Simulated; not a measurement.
# C3H2AlF: results and run times by method

C3H2AlF has 7 atoms, and is taken here as neutral and with spin multiplicity 3, which need not be its ground state. A run at the r²SCAN-D4/def2-SVP level (84 basis functions) needed 9.9 s, on 1 thread of an AMD EPYC (Zen 3). Every run below took under a minute.

Neighbour distances: Al–F 1.65 Å, Al–C 1.97 to 2.37 Å, C–C 1.39 Å, C–H 1.08 Å. Single points, computed with an electronic-structure code. Settings: unrestricted. Each one ran with 1 thread of an AMD EPYC (Zen 3).
- r²SCAN-D4 (def2-SVP, 84 functions; no search from other starts): 9.9 s; energy −457.33172 hartree
- HF (STO-3G, 31 functions): 1.9 s; energy −450.33018 hartree

No ratio is drawn from the two times, since the runs differ in settings. ⟨S²⟩ of the unrestricted determinant reaches 2.33, against 2.00 for a pure spin state.

The r²SCAN-D4/def2-SVP run was launched with `dft run input.yaml --threads 1 --pin off --max-ram 2610MiB --events-out events.jsonl --progress --plain --runs-dir runs`.

Each time is the wall time of a single run on a host shared with other jobs, which makes it rough. The program was a development build of December 2026, and later builds may differ in speed. Unless noted, its times include a search for a lower state from other starts. Results belong to these settings; their convergence is not shown here.
